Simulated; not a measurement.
# What PBE and HSE06 cost for B17N17Cl

The system is a supercell of composition B17N17Cl with a charge of +1 per cell. A run at the HSE06 level (35 atoms, 1×1×1 shifted k mesh) needed 36 s, on one NVIDIA H100 GPU and 2 threads of an AMD EPYC 7R13 (Zen 3), building on an earlier run. Every run below took under a minute.

Cell: 35 atoms, edges of 7.465, 7.465 and 6.495 Å, angles of 90°, 90° and 120°, 8.96 Å³ per atom. Single points with forces, computed with an electronic-structure code. Settings: a 1×1×1 shifted k mesh; spin-polarised; total moment held. Hardware for each run: one NVIDIA H100 GPU and 2 threads of an AMD EPYC 7R13 (Zen 3).
- PBE (plane waves to 550 eV with PAW (an earlier set)): 9.2 s; gap 0.36 eV, largest force 0.017 eV/Å, net moment 2.00 μB
- r²SCAN (plane waves to 500 eV with PAW (an earlier set)): 12 s; gap 0.81 eV, largest force 0.593 eV/Å, net moment 2.00 μB
- HSE06 (plane waves to 420 eV with PAW (an earlier set); started from an earlier run; also populations, field gradients and analysis of states): 36 s; gap 1.72 eV, largest force 0.761 eV/Å, net moment 2.00 μB

No ratio to PBE is drawn for r²SCAN or HSE06, since the runs differ in settings.

Times are wall-clock times, each measured once on a host shared with other jobs, which makes it rough. Other jobs may have used the GPU too. The times of the program are those of a development build of December 2026. With spin, its times can include a search for a lower state. Gaps lie between the cell's highest filled and lowest empty level on the k mesh. The 1×1×1 mesh is coarse, and a denser one would cost more. The results hold for the settings shown, and need not be converged.
